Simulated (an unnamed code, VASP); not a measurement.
# Timings for Ta2SnSb4: PBEsol and r²SCAN

The system is a crystal of composition Ta2SnSb4. A relaxation of cell and atoms at the r²SCAN+rVV10 level (7 atoms, 8×8×4 k mesh) took 3.0 min in the unnamed code, on 4 threads of an Arm Neoverse V2.

Starting cell: 7 atoms, space group C2/m, edges of 8.319, 8.319 and 7.027 Å, angles of 107.3°, 107.3° and 22.2°, 24.97 Å³ per atom. Relaxation of cell and atoms, run with the unnamed code. Settings: plane waves to 500 eV with PAW; an 8×8×4 k mesh; no spin polarisation. r²SCAN+rVV10 took 3.0 min on 4 threads of an Arm Neoverse V2. Result: relaxed volume 25.29 Å³/atom, no gap.

The cell is the same as at the start above. Single point with forces and stress, run with VASP 6.6.1. Settings: plane waves to 500 eV with PAW (Sb, Sn_d, Ta_pv); a 6×6×4 k mesh; no spin polarisation; PBEsol. Result: no gap, pressure 0.1 GPa, largest force 0.019 eV/Å.

The r²SCAN+rVV10 run was launched with `dft run input.yaml --threads 4 --pin off --max-ram 4608MiB --backend cpu --events-out ev --progress --plain --runs-dir out`.

Times are wall-clock times, each measured once on a host shared with other jobs, which makes it rough. The times of the unnamed code are those of a development build of December 2026. Results belong to these settings; their convergence is not shown here.
